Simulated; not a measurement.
# CH6OSi at 4 levels of theory: results, times and hardware

CH6OSi (SMILES [CH2][SiH2][OH2+]) has 9 atoms, and is taken here with a charge of +1 and with spin multiplicity 2. A run at the CCSD(T)/def2-SVP level (76 basis functions) needed 5.1 s, on 1 thread of an Intel Xeon 6975P-C (Granite Rapids).

Neighbour distances include: Si–O 1.89 Å, Si–C 1.82 Å, Si–H 1.47 Å, O–H 0.98 Å. Single points, run with an electronic-structure code. Settings: unrestricted. Each run used 1 thread of an Intel Xeon 6975P-C (Granite Rapids).
- PBE0 (def2-TZVPD, 174 functions; also forces): 5.1 s; energy −405.92200 hartree
- MP2 (def2-TZVPP, 188 functions; 7 frozen orbitals): 4.2 s; energy −405.45938 hartree, correlation energy −0.50399 hartree
- CCSD(T) (def2-SVP, 76 functions; 7 frozen orbitals): 5.1 s; energy −405.16310 hartree, correlation energy −0.45264 hartree

No ratio to PBE0/def2-TZVPD is drawn for MP2/def2-TZVPP or CCSD(T)/def2-SVP, since the runs differ in settings.

Another geometry was used too. Neighbour distances include: Si–O 1.94 Å, Si–C 1.83 Å, Si–H 1.46 Å, O–H 0.97 Å. Single point, computed with an electronic-structure code. Settings: def2-SVP (76 functions); unrestricted; no search from other starts. r²SCAN-D4 took 1.5 s on 1 thread of an Intel Xeon 6975P-C (Granite Rapids). Result: energy −405.84146 hartree.

The CCSD(T)/def2-SVP run was launched with `dft run input.yaml --threads 1 --pin off --max-ram 2610MiB --events-out events.jsonl --progress --plain --runs-dir runs`.

Each time is the wall time of a single run on a shared host, where other jobs can slow it. The times of the program are those of a development build of December 2026. Unless noted, its times include a search for a lower state from other starts. The results hold for the settings shown, and need not be converged.
